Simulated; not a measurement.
# Timings for WZn16Sn15P32: PBEsol and HSE06

The system is a supercell of composition WZn16Sn15P32 with a charge of +2 per cell. A run at the HSE06 level (64 atoms, 1×1×1 shifted k mesh) needed 27 s, on one NVIDIA GB200 GPU and 8 threads of an Arm Neoverse V2. Every run below took under a minute.

Cell: 64 atoms, edges of 11.244, 11.244 and 11.281 Å, angles of 90°, 22.28 Å³ per atom. Single point with forces, populations and analysis of states, computed with an electronic-structure code. Settings: plane waves to 420 eV with PAW; a 1×1×1 shifted k mesh; no spin polarisation; symmetry off. HSE06 took 27 s on one NVIDIA GB200 GPU and 8 threads of an Arm Neoverse V2. Result: gap 0.87 eV, largest force 0.419 eV/Å.

Starting cell: 64 atoms, edges of 11.244, 11.244 and 11.281 Å, angles of 90°, 22.28 Å³ per atom. Its atoms' positions may differ from those above. Relaxation of the atoms, computed with an electronic-structure code. Further output: populations. Settings: plane waves to 420 eV with PAW; a 1×1×1 shifted k mesh; no spin polarisation; symmetry off. PBEsol took 5.6 s on one NVIDIA GB200 GPU and 8 threads of an Arm Neoverse V2. Result: gap 0.43 eV.

The HSE06 run was launched with `dft run in.yaml --threads 8 --pin off --max-ram 118750MiB --runs-dir r --events-out ev --progress --plain --backend cuda --devices 0, --max-vram 170GiB`.

Each time is the wall time of a single run on a shared host, where other jobs can slow it. Other jobs may have used the GPU too. The times of the program are those of a development build of December 2026. Gaps lie between the cell's highest filled and lowest empty level on the k mesh. The results hold for the settings shown, and need not be converged.
